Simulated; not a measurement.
# Timings for Fe14: PBE and r²SCAN

The system is an interface cell of composition Fe14. A relaxation of the atoms and part of the cell at the r²SCAN level (14 atoms, 10×8×6 k mesh) needed 30 min, on one NVIDIA H100 GPU and 2 threads of an AMD EPYC 7R13 (Zen 3).

Starting cell: 14 atoms, edges of 4.054, 4.754 and 10.273 Å, angles of 90°. Relaxation of the atoms and part of the cell, run with an electronic-structure code. Further output: populations. Settings: plane waves to 500 eV with PAW (an earlier set); a 10×8×6 k mesh; spin-polarised. r²SCAN took 30 min on one NVIDIA H100 GPU and 2 threads of an AMD EPYC 7R13 (Zen 3). Result: no gap, net moment 38.20 μB.

Another structure of this composition, at the start: 14 atoms, edges of 4.004, 4.695 and 10.144 Å, angles of 90°. Relaxation of the atoms and part of the cell, run with an electronic-structure code. Further output: populations. Settings: plane waves to 600 eV with PAW (an earlier set); a 10×8×6 k mesh; spin-polarised. PBE took 8.6 min on one NVIDIA H100 GPU and 2 threads of an AMD EPYC 7R13 (Zen 3). Result: no gap, net moment 34.04 μB.

Each time is the wall time of a single run on a host shared with other jobs, which makes it rough. Other jobs may have used the GPU too. The program was a development build of December 2026, and later builds may differ in speed. With spin, its times can include a search for a lower state. Some runs may not have reached the lowest state. Results belong to these settings; their convergence is not shown here.
